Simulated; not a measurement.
What PBE and CCSD(T) cost for B2SiH

B2SiH has 4 atoms, and is taken here with a charge of +1 and with spin multiplicity 5, which need not be its ground state. A run at the CCSD(T)/def2-QZVPP level (214 basis functions) took 28 s, on 4 threads of an Arm Neoverse V2. Every run below took under a minute.

Neighbour distances: B–Si 1.95 to 2.00 Å, B–B 1.73 Å, B–H 1.19 Å. Single points, computed with an electronic-structure code. Settings: unrestricted.

Method    Basis                       Energy (hartree)  Correlation energy (hartree)  Wall time  Hardware                                            Notes
PBE       cc-pVDZ (51 functions)      −338.99832        –                             1.3 s      1 thread, Arm Neoverse V2
revPBE    cc-pVDZ (51 functions)      −339.16623        –                             1.4 s      1 thread, Arm Neoverse V2
r²SCAN    cc-pVDZ (51 functions)      −339.17183        –                             3.2 s      1 thread, Arm Neoverse V2
HF        cc-pVDZ (51 functions)      −338.39257        –                             0.63 s     1 thread, Arm Neoverse V2
B3LYP     cc-pVDZ (51 functions)      −339.24478        –                             1.6 s      1 thread, Arm Neoverse V2
PBE0      cc-pVDZ (51 functions)      −339.03605        –                             1.6 s      1 thread, Arm Neoverse V2
ωB97M-V   cc-pVDZ (51 functions)      −339.17697        –                             8.0 s      1 thread, Arm Neoverse V2
B2PLYP    cc-pVDZ (51 functions)      −339.03744        –                             2.1 s      1 thread, Arm Neoverse V2                           7 frozen orbitals
MP2       STO-3G (20 functions)       −334.56353        −0.08852                      0.21 s     1 thread, Arm Neoverse V2                           no frozen orbitals; also forces
RPA@PBE   cc-pVDZ (51 functions)      −338.71542        −0.34528                      2.1 s      1 thread, Arm Neoverse V2                           7 frozen orbitals
CCSD(T)   cc-pVDZ (51 functions)      −338.60053        −0.20796                      3.5 s      1 thread, Arm Neoverse V2                           7 frozen orbitals
CCSD(T)   def2-TZVPP (118 functions)  −338.65453        −0.24274                      7.0 s      1 × NVIDIA H100 + 2 threads, AMD EPYC 7R13 (Zen 3)  7 frozen orbitals
CCSD(T)   def2-QZVPP (214 functions)  −338.67582        −0.25384                      28 s       4 threads, Arm Neoverse V2                          7 frozen orbitals
CCSDT(Q)  cc-pVDZ (51 functions)      −338.60314        −0.21056                      29 s       1 thread, Arm Neoverse V2                           7 frozen orbitals

No ratio to PBE/cc-pVDZ is drawn for the higher levels, because of different hardware or settings or searches for a lower state. CCSDT(Q)/cc-pVDZ lies 2.61 millihartree below CCSD(T)/cc-pVDZ.

The CCSD(T)/def2-QZVPP run was launched with:
    dft run in.yaml --threads 4 --pin off --events-out ev --progress --plain --max-ram 9574MiB

Each time is the wall time of a single run on a host shared with other jobs, which makes it rough. Other jobs may have used the GPU too. The program was a development build of December 2026, and later builds may differ in speed. Unless noted, its times include a search for a lower state from other starts. The results hold for the settings shown, and need not be converged.
